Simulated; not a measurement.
# What PBE and PBE0 cost for PdBr2

PdBr2 has 3 atoms, and is taken here with a charge of +1 and with spin multiplicity 2. A run at the PBE0-D4/def2-TZVP level (136 basis functions) finished in 10 s, on 2 threads of an Intel Xeon Platinum 8488C (Sapphire Rapids), building on an earlier run.

Neighbour distances: Pd–Br 2.30 Å. Single points, run with an electronic-structure code. Settings: def2-TZVP (136 functions); unrestricted; no search from other starts; core potential; started from an earlier run. Each run used 2 threads of an Intel Xeon Platinum 8488C (Sapphire Rapids).
- PBE-D4: 3.6 s; energy −5275.17904 hartree
- r²SCAN-D4: 7.0 s; energy −5275.93200 hartree
- PBE0-D4: 10 s; energy −5275.29845 hartree

No ratio to PBE-D4 is drawn for r²SCAN-D4 or PBE0-D4, because of a start from an earlier run.

The PBE0-D4 run was launched with `dft run in.yaml --threads 2 --pin off --events-out ev --progress --plain --max-ram 4352MiB`.

Each time is the wall time of a single run on a host shared with other jobs, which makes it rough. The times of the program are those of a development build of December 2026. The results hold for the settings shown, and need not be converged.
